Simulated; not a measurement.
# SrTiO3: results and run times by method

The system is a periodic cell of composition SrTiO3. A run at the PBE0 level (40 atoms, 1×1×1 k mesh) finished in 8.6 s, on one NVIDIA GB300 GPU and 8 threads of an Arm Neoverse V2. Every run below took under ten seconds.

Cell: 40 atoms, space group P1, edges of 8.149 Å, angles of 90°, 13.53 Å³ per atom. Single points with forces, populations and analysis of states, computed with an electronic-structure code. Settings: plane waves to 420 eV with PAW; a 1×1×1 k mesh; no spin polarisation. Each run used one NVIDIA GB300 GPU and 8 threads of an Arm Neoverse V2.
- PBEsol (also stress): 2.7 s; gap 0.53 eV, largest force 5.850 eV/Å
- PBE0: 8.6 s; gap 2.45 eV, largest force 6.625 eV/Å

No cost ratio is given, since the runs differ in settings. The gap is 1.92 eV wider with PBE0 than with PBEsol. The forces show that the atoms are well away from equilibrium.

Times are wall-clock times, each measured once on a shared host, where other jobs can slow it. Other jobs may have used the GPU too. The program was a development build of December 2026, and later builds may differ in speed. Gaps are read on the k mesh, which can miss the band edges. The 1×1×1 mesh is coarse, and a denser one would cost more. The results hold for the settings shown, and need not be converged.
